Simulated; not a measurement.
C2H4F3GeNSi at 3 levels of theory: results, times and hardware

C2H4F3GeNSi (SMILES N#C[SiH]([GeH3])C(F)(F)F) has 12 atoms, and is taken here as neutral and with spin multiplicity 1. A run at the CCSD(T)/def2-SVP level (154 basis functions) took 2.5 min, on 2 threads of an Intel Xeon at 2.5 GHz (Skylake/Cascade Lake). Every run below took under five minutes.

Neighbour distances include: Ge–Si 2.39 Å, Si–C 1.85 to 1.94 Å, C–F 1.34 to 1.35 Å, C–N 1.16 Å. Single points, run with an electronic-structure code. Each run used 2 threads of an Intel Xeon at 2.5 GHz (Skylake/Cascade Lake).

Method   Basis                       Energy (hartree)  Correlation energy (hartree)  Wall time  Notes
MP2      def2-TZVPP (332 functions)  −2796.93812       −1.61143                      41 s       20 frozen orbitals
CCSD(T)  def2-SVP (154 functions)    −2795.78422       −1.35571                      2.5 min    20 frozen orbitals

No ratio is drawn from the two times, since the runs differ in settings.

Another geometry was used too. Neighbour distances include: Ge–Si 2.34 Å, Si–C 1.87 to 1.94 Å, C–F 1.34 to 1.35 Å, C–N 1.14 Å. Single point, run with an electronic-structure code. Settings: def2-SVP (154 functions); no search from other starts. r²SCAN-D4 took 6.3 s on 2 threads of an Intel Xeon at 2.5 GHz (Skylake/Cascade Lake). Result: energy −2798.46595 hartree, HOMO–LUMO gap 6.09 eV.

The CCSD(T)/def2-SVP run was launched with:
    dft run input.yaml --threads 2 --pin off --max-ram 5220MiB --events-out events.jsonl --progress --plain --runs-dir runs

Each time is the wall time of a single run on a shared host, where other jobs can slow it. The program was a development build of December 2026, and later builds may differ in speed. Unless noted, its times include a search for a lower state from other starts. The results hold for the settings shown, and need not be converged.
